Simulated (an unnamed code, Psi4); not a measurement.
# What CCSD(T) cost for C3H5FO

C3H5FO (SMILES CC1OC1F) has 10 atoms, and is taken here as neutral and with spin multiplicity 1. A run at the CCSD(T)/def2-TZVPP level (225 basis functions) needed 1.7 min in the unnamed code, on 4 threads of an Arm Neoverse V1.

Neighbour distances: C–F 1.35 Å, C–O 1.38 to 1.45 Å, C–C 1.45 to 1.49 Å, C–H 1.09 Å. Single points, computed with the unnamed code. Each one ran with 4 threads of an Arm Neoverse V1.

| Method | Basis | Energy (hartree) | Correlation energy (hartree) | HOMO–LUMO gap (eV) | Dipole (D) | Wall time | Notes |
| --- | --- | --- | --- | --- | --- | --- | --- |
| LDA | def2-TZVPP (225 functions) | −290.21873 | – | 7.59 | – | 0.95 s |  |
| revPBE-D4 | def2-TZVPP (225 functions) | −292.40836 | – | 7.52 | – | 1.5 s |  |
| B97M-V | def2-TZVPP (225 functions) | −292.42249 | – | 8.20 | – | 7.0 s |  |
| r²SCAN-D4 | def2-TZVPP (225 functions) | −292.33071 | – | 8.76 | 2.47 | 3.9 s | also forces |
| HSE06-D4 | def2-TZVPP (225 functions) | −292.15243 | – | 9.18 | – | 2.1 s |  |
| PBE0-D4 | def2-TZVPP (225 functions) | −292.16701 | – | 9.96 | – | 1.9 s |  |
| ωB97X-V | def2-TZVPP (225 functions) | −292.38743 | – | 14.27 | – | 5.5 s |  |
| B2PLYP | def2-TZVPP (225 functions) | −292.26637 | – | – | – | 3.6 s | 5 frozen orbitals |
| MP2 | def2-QZVPP (435 functions) | −291.96539 | −1.05849 | – | – | 16 s | 5 frozen orbitals |
| RPA@PBE | def2-TZVPP (225 functions) | −292.38241 | −1.54475 | – | – | 3.8 s | 5 frozen orbitals |
| CCSD(T) | def2-TZVPP (225 functions) | −291.94071 | −1.04697 | – | – | 1.7 min | 5 frozen orbitals |

At the same numerical settings on the same kind of machine, B2PLYP/def2-TZVPP took about 2.4 times as long as revPBE-D4/def2-TZVPP, RPA@PBE/def2-TZVPP about 2.5 times and CCSD(T)/def2-TZVPP about 68 times. No ratio to revPBE-D4/def2-TZVPP is drawn for r²SCAN-D4/def2-TZVPP or MP2/def2-QZVPP, since the runs differ in settings.

Neighbour distances: C–F 1.35 Å, C–O 1.38 to 1.45 Å, C–C 1.45 to 1.49 Å, C–H 1.09 Å. Single points, computed with Psi4 1.11. Settings: density fitting. Hardware for each run: 2 threads of an AMD EPYC 7R43 (Zen 3).

| Method | Basis | Energy (hartree) | Correlation energy (hartree) | HOMO–LUMO gap (eV) | Dipole (D) | Notes |
| --- | --- | --- | --- | --- | --- | --- |
| PBE-D4 | def2-TZVPP (225 functions) | −292.15629 | – | 7.53 | 2.37 |  |
| r²SCAN-D4 | def2-TZVPP (225 functions) | −292.33083 | – | 8.76 | 2.47 |  |
| ωB97M-V | def2-TZVPP (225 functions) | −292.37512 | – | 13.75 | 2.55 |  |
| MP2 | def2-QZVPP (435 functions) | −291.96499 | −1.05820 | – | – | 5 frozen orbitals; density fitting for correlation |
| CCSD(T) | def2-TZVPP (225 functions) | −291.94129 | −1.04764 | – | – | 5 frozen orbitals; density fitting for correlation |

No ratio to PBE-D4/def2-TZVPP is drawn for the higher levels, since the runs differ in settings.

The CCSD(T)/def2-TZVPP (unnamed code) run was launched with `dft run in.yaml --threads 4 --pin off --events-out ev --progress --plain --max-ram 10444MiB`.

Each time is the wall time of a single run on a shared host, where other jobs can slow it. The unnamed code was a development build of December 2026, and later builds may differ in speed. Unless noted, its times include a search for a lower state from other starts. The results hold for the settings shown, and need not be converged.
